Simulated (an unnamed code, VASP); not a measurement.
# How long does r²SCAN take for Zn8Se5S3?

The system is a periodic cell of composition Zn8Se5S3. A run at the r²SCAN level (64 atoms, 1×1×1 shifted k mesh) took 6.9 s in the unnamed code, on one NVIDIA GB300 GPU and 8 threads of an Arm Neoverse V2.

Cell: 64 atoms, space group P1, edges of 11.057 Å, angles of 90°, 21.12 Å³ per atom. Single point with forces, populations and analysis of states, computed with the unnamed code. Settings: plane waves to 500 eV with PAW; a 1×1×1 shifted k mesh; no spin polarisation; symmetry off. r²SCAN took 6.9 s on one NVIDIA GB300 GPU and 8 threads of an Arm Neoverse V2. Result: gap 3.20 eV, largest force 0.028 eV/Å.

The cell is the same as above. Single point with forces and stress, computed with VASP 6.6.1. Settings: plane waves to 500 eV with PAW (S, Se, Zn); a 1×1×1 shifted k mesh; no spin polarisation; symmetry off; PBEsol. Result: gap 2.58 eV, pressure 0.3 GPa, largest force 0.026 eV/Å.

The r²SCAN run was launched with `dft run in.yaml --threads 8 --pin off --max-ram 118750MiB --runs-dir r --events-out ev --progress --plain --backend cuda --devices 0,`.

Each time is the wall time of a single run on a host shared with other jobs, which makes it rough. Other jobs may have used the GPU too. The unnamed code was a development build of December 2026, and later builds may differ in speed. Gaps are read on the k mesh, which can miss the band edges. Results belong to these settings; their convergence is not shown here.
